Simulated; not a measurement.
# What PBE and r²SCAN cost for ZrRu2Sn

The system is a crystal of composition ZrRu2Sn. A relaxation of cell and atoms at the r²SCAN level (4 atoms, 12×12×12 k mesh) needed 97 s, on 1 thread of an Arm Neoverse V1. Every run below took under five minutes.

Starting cell: 4 atoms, space group Fm-3m, edges of 4.554 Å, angles of 60°, 16.70 Å³ per atom. Relaxations of cell and atoms, computed with an electronic-structure code. Settings: a 12×12×12 k mesh; no spin polarisation. Each run used 1 thread of an Arm Neoverse V1.
- PBE (plane waves to 420 eV with PAW): 49 s; relaxed volume 16.94 Å³/atom, no gap
- r²SCAN (plane waves to 500 eV with PAW): 97 s; relaxed volume 16.65 Å³/atom, no gap

No ratio is drawn from the two times, since the runs differ in settings.

The r²SCAN run was launched with `dft run input.yaml --threads 1 --pin off --max-ram 2560MiB --backend cpu --events-out ev --progress --plain --runs-dir out`.

Times are wall-clock times, each measured once on a shared host, where other jobs can slow it. The times of the program are those of a development build of December 2026. The results hold for the settings shown, and need not be converged.
